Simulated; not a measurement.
# How long does PBE-QIDH take for SnBrCl3?

SnBrCl3 has 5 atoms, and is taken here with a charge of +1 and with spin multiplicity 2. A run at the PBE-QIDH/def2-TZVPP level (224 basis functions) needed 59 s, on 4 threads of an Arm Neoverse V2. Every run below took under five minutes.

Neighbour distances: Sn–Br 2.43 Å, Sn–Cl 2.29 Å. Single point with forces, computed with an electronic-structure code. Settings: def2-SVPD (154 functions); unrestricted; no search from other starts; core potential. B97 took 50 s on 4 threads of an Arm Neoverse V2. Result: energy −4167.80755 hartree.

Another geometry was used too. Neighbour distances: Sn–Br 2.76 Å, Sn–Cl 1.92 to 2.90 Å. The geometry need not be a minimum. Single point with forces, run with an electronic-structure code. Settings: def2-TZVPP (224 functions); unrestricted; core potential. PBE-QIDH (28 frozen orbitals) took 59 s on 4 threads of an Arm Neoverse V2. Result: energy −4167.28029 hartree.

The PBE-QIDH/def2-TZVPP run was launched with `dft run in.yaml --threads 4 --pin off --events-out ev --progress --plain --max-ram 10444MiB`.

Each time is the wall time of a single run on a shared host, where other jobs can slow it. The program was a development build of December 2026, and later builds may differ in speed. Unless noted, its times include a search for a lower state from other starts. The results hold for the settings shown, and need not be converged.
